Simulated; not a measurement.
# Timings for YPb3: PBE and r²SCAN

The system is a crystal of composition YPb3. A run at the r²SCAN level (4 atoms, 8×8×8 k mesh) finished in 41 s, on 1 thread of an Arm Neoverse V1. Every run below took under five minutes.

Cell: 4 atoms, space group Pm-3m, edges of 4.897, 4.897 and 4.903 Å, angles of 90°, 29.40 Å³ per atom. Single points with forces and stress, run with an electronic-structure code. Settings: an 8×8×8 k mesh; no spin polarisation. Hardware for each run: 1 thread of an Arm Neoverse V1.
- PBE (plane waves to 420 eV with PAW; also bands on a path, DOS, Bader charges, populations and fields on a grid): 73 s; no gap, pressure 0.0 GPa
- r²SCAN (plane waves to 500 eV with PAW): 41 s; no gap, pressure −1.2 GPa

No ratio is drawn from the two times, since the runs differ in settings.

The r²SCAN run was launched with `dft run input.yaml --threads 1 --pin off --max-ram 2560MiB --backend cpu --events-out ev --progress --plain --runs-dir out`.

Each time is the wall time of a single run on a host shared with other jobs, which makes it rough. The program was a development build of December 2026, and later builds may differ in speed. The results hold for the settings shown, and need not be converged.
